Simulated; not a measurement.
What PBE and RPA@PBE cost for Ge22H28

Ge22H28 has 50 atoms, and is taken here as neutral and with spin multiplicity 1. A run at the RPA@PBE/def2-SVP level (844 basis functions) took 34 s, on one NVIDIA H100 GPU and 11 threads of an AMD EPYC 7R13 (Zen 3), building on an earlier run. Every run below took under five minutes.

Neighbour distances: Ge–Ge 2.43 to 2.44 Å, Ge–H 1.54 to 1.55 Å. Single points, run with an electronic-structure code. Settings: no search from other starts. Each run used one NVIDIA H100 GPU and 11 threads of an AMD EPYC 7R13 (Zen 3).

Method     Basis                       Energy (hartree)  Correlation energy (hartree)  HOMO–LUMO gap (eV)  Dipole (D)  Wall time  Notes
PBE-D4     def2-SVP (844 functions)    −45698.89051      –                             4.08                –           14 s       density fitting; started from an earlier run
r²SCAN-D4  def2-TZVP (1224 functions)  −45711.37128      –                             4.40                0.12        21 s       density fitting; started from an earlier run; also forces
HF         6-31G (650 functions)       −45667.22799      –                             10.36               –           12 s       density fitting
B3LYP-D4   6-31G (650 functions)       −45704.86137      –                             5.35                –           11 s       density fitting
PBE0-D4    def2-SVP (844 functions)    −45700.13483      –                             5.68                –           19 s       density fitting; started from an earlier run
MP2        def2-SVP (844 functions)    −45674.13299      −5.09667                      –                   –           24 s       198 frozen orbitals; started from an earlier run
RPA@PBE    def2-SVP (844 functions)    −45676.05186      −7.47421                      –                   –           34 s       198 frozen orbitals; started from an earlier run

No ratio to PBE-D4/def2-SVP is drawn for the higher levels, because of different settings or a start from an earlier run.

Another geometry was used too. Neighbour distances: Ge–Ge 2.38 to 2.52 Å, Ge–H 1.49 to 1.64 Å. The geometry need not be a minimum. Single point with forces, run with an electronic-structure code. Settings: def2-mTZVPP (932 functions); no search from other starts; density fitting. PBE0-DH (198 frozen orbitals) took 66 s on one NVIDIA H100 GPU and 11 threads of an AMD EPYC 7R13 (Zen 3). Result: energy −45703.35310 hartree.

The RPA@PBE/def2-SVP run was launched with:
    dft run in.yaml --threads 11 --pin off --events-out ev --progress --plain --max-ram 174080MiB --backend cuda --devices 0, --max-vram 75GiB

Times are wall-clock times, each measured once on a shared host, where other jobs can slow it. The times of the program are those of a development build of December 2026. The results hold for the settings shown, and need not be converged.
